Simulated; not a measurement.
# How long does CCSD(T) take for C2H3Cl2?

C2H3Cl2 (SMILES Cl[CH]CCl) has 7 atoms, and is taken here as neutral and with spin multiplicity 2. A run at the CCSD(T)/def2-SVP level (79 basis functions) needed 5.4 s, on 2 threads of an Intel Xeon Platinum 8375C (Ice Lake). Every run below took under ten seconds.

Neighbour distances: C–Cl 1.72 to 1.88 Å, C–C 1.45 Å, C–H 1.08 to 1.09 Å. Single points, run with an electronic-structure code. Settings: unrestricted. Hardware for each run: 2 threads of an Intel Xeon Platinum 8375C (Ice Lake).
- PBE0 (def2-TZVPD, 193 functions; also forces): 5.7 s; energy −998.02298 hartree, dipole 2.10 D
- MP2 (def2-TZVPP, 188 functions; 12 frozen orbitals): 3.3 s; energy −997.17971 hartree, correlation energy −0.68922 hartree
- CCSD(T) (def2-SVP, 79 functions; 12 frozen orbitals): 5.4 s; energy −996.66772 hartree, correlation energy −0.58497 hartree

No ratio to PBE0/def2-TZVPD is drawn for MP2/def2-TZVPP or CCSD(T)/def2-SVP, since the runs differ in settings.

Another geometry was used too. Neighbour distances: C–Cl 1.69 to 1.89 Å, C–C 1.44 Å, C–H 1.08 to 1.09 Å. Single point, run with an electronic-structure code. Settings: def2-SVP (79 functions); unrestricted; no search from other starts. r²SCAN-D4 took 1.7 s on 2 threads of an Intel Xeon Platinum 8375C (Ice Lake). Result: energy −997.90790 hartree.

The CCSD(T)/def2-SVP run was launched with `dft run input.yaml --threads 2 --pin off --max-ram 4350MiB --events-out events.jsonl --progress --plain --runs-dir runs`.

Times are wall-clock times, each measured once on a host shared with other jobs, which makes it rough. The times of the program are those of a development build of December 2026. Unless noted, its times include a search for a lower state from other starts. The results hold for the settings shown, and need not be converged.
